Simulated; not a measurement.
How long does CCSDT(Q) take for SiO2?

SiO2 has 3 atoms, and is taken here as neutral and with spin multiplicity 1. A run at the CCSDT(Q)/cc-pVTZ level (94 basis functions) took 24 s, on one NVIDIA H100 GPU and 2 threads of an AMD EPYC 7R13 (Zen 3).

Neighbour distances: Si–O 1.54 Å, O–O 1.30 Å. Single points, run with an electronic-structure code.

Method    Basis                   Energy (hartree)  Correlation energy (hartree)  Wall time  Hardware                                            Notes
PBE       cc-pVTZ (94 functions)  −439.58100        –                             1.4 s      1 thread, AMD EPYC 7R13 (Zen 3)                     unrestricted
r²SCAN    cc-pVTZ (94 functions)  −439.76638        –                             3.8 s      1 thread, AMD EPYC 7R13 (Zen 3)                     unrestricted
HF        cc-pVTZ (94 functions)  −438.54881        –                             7.0 s      1 thread, AMD EPYC 7R13 (Zen 3)                     unrestricted
B3LYP     cc-pVTZ (94 functions)  −439.87926        –                             2.3 s      1 thread, AMD EPYC 7R13 (Zen 3)                     unrestricted
PBE0      cc-pVTZ (94 functions)  −439.57415        –                             2.9 s      1 thread, AMD EPYC 7R13 (Zen 3)                     unrestricted
ωB97M-V   cc-pVTZ (94 functions)  −439.79967        –                             8.5 s      1 thread, AMD EPYC 7R13 (Zen 3)                     unrestricted
B2PLYP    cc-pVTZ (94 functions)  −439.65222        –                             11 s       1 thread, AMD EPYC 7R13 (Zen 3)                     7 frozen orbitals; unrestricted
MP2       cc-pVDZ (46 functions)  −438.94045        −0.47374                      0.48 s     1 thread, Arm Neoverse N1                           no frozen orbitals
RPA@PBE   cc-pVTZ (94 functions)  −439.39644        −0.91673                      2.9 s      1 thread, AMD EPYC 7R13 (Zen 3)                     7 frozen orbitals; unrestricted
CCSD(T)   cc-pVTZ (94 functions)  −439.15742        −0.61697                      26 s       1 × NVIDIA H100 + 2 threads, AMD EPYC 7R13 (Zen 3)  7 frozen orbitals; unrestricted
CCSDT(Q)  cc-pVTZ (94 functions)  −439.16523        −0.62477                      24 s       1 × NVIDIA H100 + 2 threads, AMD EPYC 7R13 (Zen 3)  7 frozen orbitals

No ratio to PBE/cc-pVTZ is drawn for the higher levels, because of different hardware or settings or searches for a lower state. Some correlated runs don't start from the lowest Hartree–Fock determinant. ⟨S²⟩ of the unrestricted determinant reaches 0.91, against 0.00 for a pure spin state. The T1 diagnostic reaches 0.062, so coupled cluster is less dependable here than usual.

Another geometry was used too. Neighbour distances: Si–O 1.50 Å, O–O 1.29 Å. The geometry need not be a minimum. Single points, run with an electronic-structure code. Each run used 1 thread of an Arm Neoverse N1.

Method   Basis                   Energy (hartree)  Wall time  Notes
PBE      cc-pVDZ (46 functions)  −439.50444        1.8 s      unrestricted
full CI  STO-3G (19 functions)   −433.32059        1.7 s      7 frozen orbitals

No ratio is drawn from the two times, since the runs differ in settings.

The CCSDT(Q)/cc-pVTZ run was launched with:
    dft run in.yaml --threads 2 --pin off --events-out ev --progress --plain --max-ram 24576MiB --backend cuda --devices 0, --max-vram 18GiB

Times are wall-clock times, each measured once on a host shared with other jobs, which makes it rough. Other jobs may have used the GPU too. The program was a development build of December 2026, and later builds may differ in speed. Unless noted, its times include a search for a lower state from other starts. The results hold for the settings shown, and need not be converged.
